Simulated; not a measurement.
# How long does CCSD(T) take for CH5SSi?

CH5SSi has 8 atoms, and is taken here with a charge of −1 and with spin multiplicity 1. A run at the CCSD(T)/def2-TZVPPD level (221 basis functions) needed 48 s, on 2 threads of an Intel Xeon Platinum 8488C (Sapphire Rapids).

Neighbour distances include: Si–S 2.29 Å, C–S 1.69 Å, S–H 1.40 Å, Si–H 1.54 Å. Single points, run with an electronic-structure code. Settings: def2-TZVPPD (221 functions). Hardware for each run: 2 threads of an Intel Xeon Platinum 8488C (Sapphire Rapids).

| Method | Energy (hartree) | Correlation energy (hartree) | HOMO–LUMO gap (eV) | Wall time | Notes |
| --- | --- | --- | --- | --- | --- |
| PBE-D4 | −728.40951 | – | – | 2.0 s |  |
| r²SCAN-D4 | −728.69827 | – | – | 3.2 s |  |
| B3LYP-D4 | −728.83687 | – | – | 2.9 s |  |
| PBE0-D4 | −728.47098 | – | 4.04 | 2.8 s |  |
| ωB97M-V | −728.70093 | – | – | 8.0 s |  |
| CCSD(T) | −727.76441 | −0.58182 | – | 48 s | 11 frozen orbitals |

On like hardware and at like settings, r²SCAN-D4 took about 1.6 times as long as PBE-D4, ωB97M-V about 4.0 times and CCSD(T) about 24 times.

The CCSD(T) run was launched with `dft run in.yaml --threads 2 --pin off --events-out ev --progress --plain --max-ram 4352MiB`.

Each time is the wall time of a single run on a shared host, where other jobs can slow it. The program was a development build of December 2026, and later builds may differ in speed. Unless noted, its times include a search for a lower state from other starts. Results belong to these settings; their convergence is not shown here.
